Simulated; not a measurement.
# How long does PBE0 take for C12H8BrI?

C12H8BrI has 22 atoms, and is taken here with a charge of −1 and with spin multiplicity 2. A run at the PBE0-D4/def2-SVP level (266 basis functions) finished in 20 s, on 4 threads of an AMD EPYC 9R45 (Zen 5). Every run below took under a minute.

Neighbour distances: C–I 2.12 Å, C–Br 1.90 Å, C–C 1.40 to 1.49 Å, C–H 1.10 Å. Single points, run with an electronic-structure code. Settings: def2-SVP (266 functions); unrestricted; no search from other starts; core potential. Hardware for each run: 4 threads of an AMD EPYC 9R45 (Zen 5).
- PBE-D4 (started from an earlier run): 12 s; energy −3332.34612 hartree
- PBE0-D4: 20 s; energy −3332.48988 hartree

No ratio is drawn from the two times, since the runs differ in settings. The highest filled level lies above zero in at least one run, where the extra charge is then held only by the finite basis.

The PBE0-D4 run was launched with `dft run in.yaml --threads 4 --pin off --events-out ev --progress --plain --max-ram 6963MiB`.

Each time is the wall time of a single run on a shared host, where other jobs can slow it. The times of the program are those of a development build of December 2026. The results hold for the settings shown, and need not be converged.
